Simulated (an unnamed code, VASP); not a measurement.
# What PBE and HSE06 cost for S

The system is a periodic cell of composition S. A run at the HSE06 level (1 atom, 1×1×1 k mesh) needed 8.6 s in the unnamed code, on 4 threads of an Arm Neoverse V2.

Cell: 1 atom, edges of 14.000, 14.400 and 14.800 Å, angles of 90°. Single points, run with the unnamed code. Settings: a 1×1×1 k mesh; spin-polarised; symmetry off.

| Method | Basis | Gap (eV) | Net moment (μB) | Wall time | Hardware |
| --- | --- | --- | --- | --- | --- |
| PBE | PAW (another set), 420 eV | 0.52 | 2.00 | 19 s | 4 threads, Arm Neoverse V1 |
| r²SCAN | PAW (another set), 500 eV | 1.29 | 2.00 | 16 min | 4 threads, Arm Neoverse V1 |
| HSE06 | PAW (another set), 420 eV | 2.26 | 2.00 | 8.6 s | 4 threads, Arm Neoverse V2 |
| r²SCAN0 | PAW (another set), 500 eV | 3.59 | 2.00 | 2.9 min | 4 threads, Arm Neoverse V1 |
| r²SCANh | PAW (another set), 500 eV | 2.22 | 2.00 | 2.8 min | 4 threads, Arm Neoverse V1 |

No ratio to PBE is drawn for the higher levels, since the runs differ in hardware or settings. The gap is 1.74 eV wider with HSE06 than with PBE.

The cell is the same as above. Single points with populations, computed with VASP 6.6.1. Settings: plane waves to 520 eV with PAW (S); a 1×1×1 k mesh; spin-polarised; symmetry off.

| Method | Gap (eV) | Net moment (μB) |
| --- | --- | --- |
| PBE | none | 2.00 |
| r²SCAN | 1.43 | 1.97 |
| HSE06 | 2.32 | 2.00 |

HSE06 gives a gap of 2.32 eV where PBE gives none.

The HSE06 (unnamed code) run was launched with `dft run input.yaml --threads 4 --pin off --max-ram 10240MiB --backend cpu --events-out ev --progress --plain --runs-dir out`.

Each time is the wall time of a single run on a shared host, where other jobs can slow it. The times of the unnamed code are those of a development build of December 2026. With spin, its times can include a search for a lower state. Gaps lie between the cell's highest filled and lowest empty level on the k mesh. Results belong to these settings; their convergence is not shown here.
